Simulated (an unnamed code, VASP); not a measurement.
# What HSE06 cost for Be7Zn5Te7Se5

The system is an interface cell of composition Be7Zn5Te7Se5. A run at the HSE06 level (24 atoms, 4×4×1 k mesh) needed 39 s in the unnamed code, on one NVIDIA H100 GPU and 4 threads of an AMD EPYC 7R13 (Zen 3).

Cell: 24 atoms, edges of 3.963, 3.963 and 33.776 Å, angles of 90°. Single points with forces, populations and analysis of states, computed with the unnamed code. Settings: a 4×4×1 k mesh; no spin polarisation. Hardware for each run: one NVIDIA H100 GPU and 4 threads of an AMD EPYC 7R13 (Zen 3).

| Method | Basis | Gap (eV) | Largest force (eV/Å) | Wall time | Notes |
| --- | --- | --- | --- | --- | --- |
| r²SCAN | PAW, 500 eV | 1.87 | 0.032 | 5.6 s |  |
| HSE06 | PAW, 420 eV | 2.29 | 0.167 | 39 s | also fields on a grid |

No cost ratio is given, since the runs differ in settings.

The cell is the same as above. Single points with forces and stress, computed with VASP 6.6.1. Settings: no spin polarisation.

| Method | Basis | k mesh | Gap (eV) | Largest force (eV/Å) | Hardware |
| --- | --- | --- | --- | --- | --- |
| PBEsol | PAW (Be, Se, Te, Zn), 520 eV | 6×6×1 | 1.32 | 0.011 | 1 MPI rank, AMD EPYC (Zen 5) |
| r²SCAN | PAW (Be, Se, Te, Zn), 580 eV | 4×4×1 | 1.87 | 0.032 | 1 MPI rank, Intel Xeon (Emerald Rapids) |

The HSE06 run was launched with `dft run in.yaml --threads 4 --pin off --max-ram 38950MiB --runs-dir r --events-out ev --progress --plain --backend cuda --devices 0, --max-vram 37GiB`.

Each time is the wall time of a single run on a host shared with other jobs, which makes it rough. Other jobs may have used the GPU too. The times of the unnamed code are those of a development build of December 2026. Gaps lie between the cell's highest filled and lowest empty level on the k mesh. The results hold for the settings shown, and need not be converged.
